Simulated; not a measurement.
# How long does CCSD(T) take for Au2Si?

Au2Si has 3 atoms, and is taken here as neutral and with spin multiplicity 1. A run at the CCSD(T)/def2-TZVPP level (154 basis functions) took 7.5 s, on 4 threads of an Arm Neoverse V2, building on an earlier run.

Neighbour distances: Au–Au 3.32 Å, Au–Si 2.28 Å. Single points, run with an electronic-structure code. Settings: core potential; started from an earlier run. Each run used 4 threads of an Arm Neoverse V2.

| Method | Basis | Energy (hartree) | Correlation energy (hartree) | HOMO–LUMO gap (eV) | Dipole (D) | Wall time | Notes |
| --- | --- | --- | --- | --- | --- | --- | --- |
| PBE-D4 | def2-TZVP (117 functions) | −560.96125 | – | 1.87 | – | 0.80 s | no search from other starts |
| r²SCAN-D4 | def2-TZVP (117 functions) | −561.10052 | – | 2.08 | 0.26 | 2.0 s | no search from other starts; also forces |
| HF | def2-TZVP (117 functions) | −558.51415 | – | 7.49 | – | 0.50 s | no search from other starts |
| LC-ωPBE | def2-TZVP (117 functions) | −560.89763 | – | 7.37 | – | 1.1 s | no search from other starts |
| PBE0-D4 | def2-TZVP (117 functions) | −560.87342 | – | 3.32 | – | 1.4 s |  |
| ωB97M-V | def2-TZVP (117 functions) | −560.79649 | – | 6.88 | – | 4.0 s | no search from other starts |
| B2PLYP | def2-TZVP (117 functions) | −560.49744 | – | – | – | 1.9 s | 5 frozen orbitals; no search from other starts |
| MP2 | def2-TZVP (117 functions) | −559.51950 | −1.00535 | – | – | 0.70 s | 5 frozen orbitals; no search from other starts |
| RPA@PBE | def2-TZVP (117 functions) | −559.75521 | −1.30387 | – | – | 1.7 s | 5 frozen orbitals; no search from other starts |
| CCSD(T) | def2-TZVPP (154 functions) | −559.86015 | −1.34473 | – | – | 7.5 s | 5 frozen orbitals; no search from other starts |

No ratio to PBE-D4/def2-TZVP is drawn for the higher levels, because of different settings or a start from an earlier run.

The CCSD(T)/def2-TZVPP run was launched with `dft run in.yaml --threads 4 --pin off --events-out ev --progress --plain --max-ram 3916MiB`.

Each time is the wall time of a single run on a host shared with other jobs, which makes it rough. The program was a development build of December 2026, and later builds may differ in speed. Unless noted, its times include a search for a lower state from other starts. Results belong to these settings; their convergence is not shown here.
